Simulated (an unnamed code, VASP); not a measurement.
# Timings for HfN: PBE and r²SCAN

The system is a crystal of composition HfN. A relaxation of cell and atoms at the r²SCAN level (2 atoms, 18×18×13 k mesh) took 33 min in VASP, with 1 MPI rank on an Intel Xeon.

Starting cell: 2 atoms, space group P4/mmm, edges of 2.570, 2.570 and 3.470 Å, angles of 90°, 11.46 Å³ per atom. Relaxation of cell and atoms, computed with VASP 6.6.1. Settings: plane waves to 660 eV with PAW (Hf_pv, N); an 18×18×13 k mesh; no spin polarisation. r²SCAN took 33 min with 1 MPI rank on an Intel Xeon. Result: relaxed volume 10.91 Å³/atom, no gap.

The time of r²SCAN includes a first relaxation with PBE, which took 4.6 min.

Starting cell: 2 atoms, space group P4/mmm, edges of 3.067, 3.067 and 3.458 Å, angles of 90°, 16.26 Å³ per atom. Relaxation of cell and atoms, computed with the unnamed code. Settings: plane waves to 420 eV with PAW; a 6×6×6 k mesh; no spin polarisation; PBE. Result: relaxed volume 16.17 Å³/atom, no gap.

Each step of the r²SCAN run was launched with `mpirun -np 1 vasp_std > vasp.out`.

Times are wall-clock times, each measured once on a host shared with other jobs, which makes it rough. Results belong to these settings; their convergence is not shown here.
